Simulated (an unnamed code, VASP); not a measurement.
# RbVCl3: results and run times by method

The system is a crystal of composition RbVCl3. A run at the r²SCAN+U level (10 atoms, 5×5×5 k mesh) finished in 15 min in VASP, with 1 MPI rank on an Intel Xeon Platinum 8259CL (Cascade Lake).

Starting cell: 10 atoms, space group P6_3/mmc, edges of 7.021, 7.021 and 6.162 Å, angles of 90°, 90° and 120°, 26.30 Å³ per atom. Relaxation of cell and atoms, run with the unnamed code. Further output: populations. Settings: plane waves to 420 eV with PAW; a 6×6×6 k mesh; spin-polarised; PBE. Result: relaxed volume 26.74 Å³/atom, gap 1.61 eV.

Another cell: 10 atoms, space group P6_3/mmc, edges of 7.051, 7.051 and 5.985 Å, angles of 90°, 90° and 120°, 25.77 Å³ per atom. Single point with forces and stress, computed with VASP 6.6.1. Settings: plane waves to 550 eV with PAW (Cl, Rb_sv, V_sv); a 5×5×5 k mesh; no spin polarisation. r²SCAN+U (U = 1 eV on V) took 15 min with 1 MPI rank on an Intel Xeon Platinum 8259CL (Cascade Lake). Result: no gap, pressure −2.5 GPa, largest force 0.354 eV/Å.

The time of r²SCAN+U includes a first step with PBE, which took 3.6 min.

Each step of the r²SCAN+U run was launched with `mpirun -np 1 vasp_std > vasp.out`.

Times are wall-clock times, each measured once on a shared host, where other jobs can slow it. Gaps are read on the k mesh, which can miss the band edges. The results hold for the settings shown, and need not be converged.
